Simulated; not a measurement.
# What CAM-B3LYP and BHLYP cost for BSiAsH5F

BSiAsH5F (SMILES B[SiH](F)[AsH2]) has 9 atoms, and is taken here as neutral and with spin multiplicity 1. A geometry optimisation at the BHLYP/def2-SVP level (103 basis functions) needed 37 s, on 2 threads of an Intel Xeon Platinum 8488C (Sapphire Rapids).

Neighbour distances at the start include: Si–As 2.30 Å, Si–F 1.66 Å, B–Si 1.89 Å, As–H 1.60 to 1.63 Å. Geometry optimisations, computed with an electronic-structure code. Settings: def2-SVP (103 functions).
- BHLYP: 37 s on 2 threads of an Intel Xeon Platinum 8488C (Sapphire Rapids); energy −2652.55103 hartree, dipole 1.73 D
- CAM-B3LYP: 36 s on 2 threads of an AMD EPYC 9R14 (Zen 4); energy −2652.69693 hartree, dipole 1.56 D

No cost ratio is given, since the runs differ in hardware and settings.

The BHLYP run was launched with `dft run input.yaml --threads 2 --pin off --max-ram 3072MiB --backend cpu --events-out ev --progress --plain --runs-dir out`.

Times are wall-clock times, each measured once on a shared host, where other jobs can slow it. The program was a development build of December 2026, and later builds may differ in speed. Unless noted, its times include a search for a lower state from other starts. The results hold for the settings shown, and need not be converged.
